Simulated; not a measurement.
# What PBE and CCSD(T) cost for CH7FNPSi

CH7FNPSi (SMILES C[SiH](F)PN) has 12 atoms, and is taken here as neutral and with spin multiplicity 1. A run at the CCSD(T)/def2-TZVPP level (275 basis functions) took 86 s, on 4 threads of an Intel Xeon Platinum 8559C (Emerald Rapids). Every run below took under five minutes.

Neighbour distances include: Si–P 2.24 Å, Si–F 1.61 Å, P–N 1.71 Å, Si–C 1.86 Å. Single points, run with an electronic-structure code. Hardware for each run: 4 threads of an Intel Xeon Platinum 8559C (Emerald Rapids).

| Method | Basis | Energy (hartree) | Correlation energy (hartree) | HOMO–LUMO gap (eV) | Dipole (D) | Wall time | Notes |
| --- | --- | --- | --- | --- | --- | --- | --- |
| PBE-D4 | def2-TZVPP (275 functions) | −827.42955 | – | 4.74 | 0.86 | 1.6 s | also forces |
| r²SCAN-D4 | def2-TZVPP (275 functions) | −827.80568 | – | 5.30 | 0.86 | 2.5 s | also forces |
| PBE0-D4 | def2-TZVPP (275 functions) | −827.49972 | – | 6.79 | – | 1.9 s |  |
| ωB97M-V | def2-TZVPP (275 functions) | −827.83595 | – | 10.66 | 0.89 | 6.5 s | also forces |
| ωB97X-V | def2-TZVPP (275 functions) | −827.79166 | – | 11.13 | – | 4.5 s |  |
| B2PLYP | def2-TZVPP (275 functions) | −827.57160 | – | – | – | 3.6 s | 13 frozen orbitals |
| MP2 | def2-QZVPP (521 functions) | −826.71911 | −0.98987 | – | – | 16 s | 13 frozen orbitals |
| CCSD(T) | def2-TZVPP (275 functions) | −826.70208 | −1.00163 | – | – | 86 s | 13 frozen orbitals |

On like hardware and at like settings, r²SCAN-D4/def2-TZVPP took about 1.6 times as long as PBE-D4/def2-TZVPP, and ωB97M-V/def2-TZVPP about 4.2 times. No ratio to PBE-D4/def2-TZVPP is drawn for the other higher levels, since the runs differ in settings.

The CCSD(T)/def2-TZVPP run was launched with `dft run in.yaml --threads 4 --pin off --events-out ev --progress --plain --max-ram 10444MiB`.

Times are wall-clock times, each measured once on a shared host, where other jobs can slow it. The program was a development build of December 2026, and later builds may differ in speed. Unless noted, its times include a search for a lower state from other starts. Results belong to these settings; their convergence is not shown here.
